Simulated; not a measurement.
C2H8B2Cl2 at 11 levels of theory: results, times and hardware

C2H8B2Cl2 (SMILES C[BH-]1[Cl+][BH-](C)[Cl+]1) has 14 atoms, and is taken here as neutral and with spin multiplicity 1. A run at the CCSD(T)/def2-TZVPP level (320 basis functions) needed 17 min, on 4 threads of an Arm Neoverse V2.

Neighbour distances: B–Cl 1.98 Å, B–C 1.56 Å, C–H 1.09 Å, B–H 1.19 Å. Single points, computed with an electronic-structure code. Each run used 4 threads of an Arm Neoverse V2.

Method     Basis                       Energy (hartree)  Correlation energy (hartree)  HOMO–LUMO gap (eV)  Dipole (D)  Wall time  Notes
LDA        def2-TZVPP (320 functions)  −1046.95319       –                             5.63                –           2.2 s
BLYP-D4    def2-TZVPP (320 functions)  −1051.20119       –                             5.84                –           3.3 s
B97M-V     def2-TZVPP (320 functions)  −1051.06048       –                             6.53                –           13 s
r²SCAN-D4  def2-TZVPP (320 functions)  −1051.13064       –                             6.41                0.69        7.0 s      also forces
BHLYP-D4   def2-TZVPP (320 functions)  −1051.20497       –                             10.52               –           5.5 s
HSE06-D4   def2-TZVPP (320 functions)  −1050.78333       –                             7.37                –           6.0 s
PBE0-D4    def2-TZVPP (320 functions)  −1050.80875       –                             8.16                –           5.5 s
PBE-QIDH   def2-TZVPP (320 functions)  −1050.61660       –                             –                   –           9.0 s      14 frozen orbitals
MP2        def2-QZVPP (608 functions)  −1049.97070       −1.05065                      –                   –           37 s       14 frozen orbitals
RPA@PBE    def2-TZVPP (320 functions)  −1050.47987       −1.65473                      –                   –           7.5 s      14 frozen orbitals
CCSD(T)    def2-TZVPP (320 functions)  −1049.97909       −1.09055                      –                   –           17 min     14 frozen orbitals

On like hardware and at like settings, PBE-QIDH/def2-TZVPP took about 4.2 times as long as LDA/def2-TZVPP, RPA@PBE/def2-TZVPP about 3.5 times and CCSD(T)/def2-TZVPP about 480 times. No ratio to LDA/def2-TZVPP is drawn for r²SCAN-D4/def2-TZVPP or MP2/def2-QZVPP, since the runs differ in settings.

The CCSD(T)/def2-TZVPP run was launched with:
    dft run in.yaml --threads 4 --pin off --events-out ev --progress --plain --max-ram 11315MiB

Each time is the wall time of a single run on a host shared with other jobs, which makes it rough. The program was a development build of December 2026, and later builds may differ in speed. Unless noted, its times include a search for a lower state from other starts. The results hold for the settings shown, and need not be converged.
